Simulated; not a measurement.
What PBE and HSE06 cost for Mo2N

The system is a crystal of composition Mo2N. A relaxation of cell and atoms at the HSE06 level (3 atoms, 6×6×6 k mesh) finished in 2.5 min, on one NVIDIA H100 GPU and 2 threads of an AMD EPYC 7R13 (Zen 3).

Starting cell: 3 atoms, space group R-3m, edges of 5.272 Å, angles of 31.7°, 11.99 Å³ per atom. Relaxations of cell and atoms, run with an electronic-structure code. Settings: no spin polarisation.

Method  Basis        k mesh    Relaxed volume (Å³/atom)  Gap (eV)  Wall time  Hardware
LDA     PAW, 420 eV  18×18×18  11.55                     none      3.3 min    1 thread, Arm Neoverse V1
PBE     PAW, 420 eV  18×18×18  12.08                     none      2.2 min    1 thread, Arm Neoverse V1
r²SCAN  PAW, 500 eV  18×18×18  11.95                     none      4.2 min    1 thread, Arm Neoverse V1
HSE06   PAW, 420 eV  6×6×6     11.70                     none      2.5 min    1 × NVIDIA H100 + 2 threads, AMD EPYC 7R13 (Zen 3)

No ratio to PBE is drawn for r²SCAN or HSE06, since the runs differ in hardware or settings.

The r²SCAN run was launched with:
    dft run input.yaml --threads 1 --pin off --max-ram 2560MiB --backend cpu --events-out ev --progress --plain --runs-dir out

Times are wall-clock times, each measured once on a shared host, where other jobs can slow it. Other jobs may have used the GPU too. The times of the program are those of a development build of December 2026. Results belong to these settings; their convergence is not shown here.
